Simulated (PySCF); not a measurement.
# CH3I2Tl: results and run times by method

CH3I2Tl has 7 atoms, and is taken here as neutral and with spin multiplicity 1. A run at the ωB97X level (107 basis functions) took 13 s in PySCF, on 2 threads of an Arm Neoverse V1, building on an earlier run.

Neighbour distances: Tl–I 2.76 Å, Tl–C 2.21 Å, C–H 1.10 Å. Single points with forces, computed with PySCF 2.14.0. Settings: Tl def2-SVP with ECP60, C def2-SVP, H def2-SVP, I def2-SVP with ECP28 (107 functions); density fitting; started from an earlier run. Each one ran with 2 threads of an Arm Neoverse V1.

| Method | Energy (hartree) | HOMO–LUMO gap (eV) | Dipole (D) | Wall time |
| --- | --- | --- | --- | --- |
| revPBE | −808.01780 | 2.70 | 3.77 | 9.5 s |
| M06-L | −808.30798 | 3.01 | 3.61 | 12 s |
| HF | −804.47401 | 10.11 | 4.39 | 4.6 s |
| ωB97X | −807.97993 | 8.51 | 3.91 | 13 s |

No ratio to revPBE is drawn for M06-L or ωB97X, because of a start from an earlier run.

The ωB97X run was launched with `OMP_NUM_THREADS=2 python run.py`.

Times are wall-clock times, each measured once on a host shared with other jobs, which makes it rough. Results belong to these settings; their convergence is not shown here.
